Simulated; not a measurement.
The cost of calculations on CH4AgSSi

CH4AgSSi (SMILES C[Si](S)[Ag]) has 8 atoms, and is taken here as neutral and with spin multiplicity 2. A run at the CCSD(T)/def2-SVP level (101 basis functions) finished in 18 s, on 2 threads of an AMD EPYC 9B45 (Zen 5). Every run below took under a minute.

Neighbour distances include: Ag–Si 2.38 Å, Si–S 2.17 Å, Si–C 1.90 Å, S–H 1.35 Å. Single points, computed with an electronic-structure code. Settings: unrestricted; core potential. Hardware for each run: 2 threads of an AMD EPYC 9B45 (Zen 5).

Method   Basis                       Energy (hartree)  Correlation energy (hartree)  Dipole (D)  Wall time  Notes
PBE0     def2-TZVPD (202 functions)  −874.92874        –                             2.21        4.8 s      also forces
MP2      def2-TZVPP (227 functions)  −873.96841        −1.14551                      –           4.5 s      11 frozen orbitals
CCSD(T)  def2-SVP (101 functions)    −873.26055        −0.75631                      –           18 s       11 frozen orbitals

No ratio to PBE0/def2-TZVPD is drawn for MP2/def2-TZVPP or CCSD(T)/def2-SVP, since the runs differ in settings.

Another geometry was used too. Neighbour distances include: Ag–Si 2.43 Å, Si–S 2.24 Å, Si–C 1.94 Å, S–H 1.32 Å. Single point, computed with an electronic-structure code. Settings: def2-SVP (101 functions); unrestricted; no search from other starts; core potential. r²SCAN-D4 took 1.4 s on 2 threads of an AMD EPYC 9B45 (Zen 5). Result: energy −874.89345 hartree.

The CCSD(T)/def2-SVP run was launched with:
    dft run input.yaml --threads 2 --pin off --max-ram 4350MiB --events-out events.jsonl --progress --plain --runs-dir runs

Each time is the wall time of a single run on a host shared with other jobs, which makes it rough. The program was a development build of December 2026, and later builds may differ in speed. Unless noted, its times include a search for a lower state from other starts. The results hold for the settings shown, and need not be converged.
